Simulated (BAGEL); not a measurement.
# How long does B3LYP take for C2H3O2S?

C2H3O2S (SMILES CS(=O)C#[O+]) has 8 atoms, and is taken here with a charge of +1 and with spin multiplicity 1. A run at the B3LYP/cc-pVDZ level (89 basis functions) finished in 9.0 s in BAGEL, on 1 thread of an AMD EPYC 9R45 (Zen 5). Every run below took under a minute.

Neighbour distances: S–O 1.43 Å, C–S 1.81 to 2.03 Å, C–O 1.11 Å, C–H 1.09 Å. Single points, run with BAGEL 1.2.2. Settings: cc-pVDZ (89 functions); density fitting with qzvpp-jkfit. Each one ran with 1 thread of an AMD EPYC 9R45 (Zen 5).

| Method | Energy (hartree) | HOMO–LUMO gap (eV) | Wall time |
| --- | --- | --- | --- |
| HF | −624.35360 | 12.47 | 1.4 s |
| B3LYP | −626.27573 | 4.46 | 9.0 s |
| PBE0 | −625.87116 | 4.94 | 9.9 s |

No ratio to HF is drawn for B3LYP or PBE0, because of a very short run.

The B3LYP run was launched with `BAGEL_NUM_THREADS=1 BAGEL job.json > job.out`.

Each time is the wall time of a single run on a host shared with other jobs, which makes it rough. Results belong to these settings; their convergence is not shown here.
